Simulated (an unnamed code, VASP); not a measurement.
# The cost of calculations on Cr3GaN4

The system is a crystal of composition Cr3GaN4. A relaxation of cell and atoms at the r²SCAN level (8 atoms, 8×8×8 k mesh) needed 4.0 min in the unnamed code, on 2 threads of an Arm Neoverse V2.

Starting cell: 8 atoms, space group P-43m, edges of 4.449 Å, angles of 90°, 11.01 Å³ per atom. Relaxation of cell and atoms, computed with the unnamed code. Further output: populations. Settings: plane waves to 500 eV with PAW; an 8×8×8 k mesh; spin-polarised. r²SCAN took 4.0 min on 2 threads of an Arm Neoverse V2. Result: relaxed volume 10.94 Å³/atom, no gap, net moment 6.64 μB.

Starting cell: 8 atoms, space group P-43m, edges of 4.602 Å, angles of 90°, 12.19 Å³ per atom. Relaxation of cell and atoms, run with VASP 6.6.1. Further output: populations. Settings: plane waves to 600 eV with PAW (Cr_pv, Ga_d, N); a 4×4×4 k mesh; spin-polarised; PBEsol. Result: relaxed volume 10.54 Å³/atom, no gap, net moment 5.07 μB.

The r²SCAN run was launched with `dft run input.yaml --threads 2 --pin off --max-ram 5120MiB --backend cpu --events-out ev --progress --plain --runs-dir out`.

Times are wall-clock times, each measured once on a host shared with other jobs, which makes it rough. The times of the unnamed code are those of a development build of December 2026. With spin, its times can include a search for a lower state. Some runs may not have reached the lowest state. Results belong to these settings; their convergence is not shown here.
